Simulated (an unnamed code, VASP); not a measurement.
# Timings for ScI: PBE and r²SCAN

The system is a crystal of composition ScI. A run at the r²SCAN level (2 atoms, 10×10×10 k mesh) took 56 s in VASP, with 1 MPI rank on an Intel Xeon Platinum 8559C (Emerald Rapids).

Starting cell: 2 atoms, space group Fm-3m, edges of 4.461 Å, angles of 60°, 31.38 Å³ per atom. Relaxation of cell and atoms, computed with the unnamed code. Settings: plane waves to 420 eV with PAW; a 6×6×6 k mesh; no spin polarisation; PBE on 1 thread of an Arm Neoverse V2. Result: relaxed volume 26.40 Å³/atom, no gap.

Another cell: 2 atoms, space group Fm-3m, edges of 4.200 Å, angles of 60°, 26.20 Å³ per atom. Single point, computed with VASP 6.6.1. Settings: plane waves to 550 eV with PAW (I, Sc_sv); a 10×10×10 k mesh; no spin polarisation. r²SCAN took 56 s with 1 MPI rank on an Intel Xeon Platinum 8559C (Emerald Rapids). Result: no gap, pressure −0.1 GPa.

The time of r²SCAN includes a first step with PBE, which took 12 s.

Each step of the r²SCAN run was launched with `mpirun -np 1 vasp_std > vasp.out`.

Each time is the wall time of a single run on a shared host, where other jobs can slow it. The unnamed code was a development build of December 2026. The results hold for the settings shown, and need not be converged.
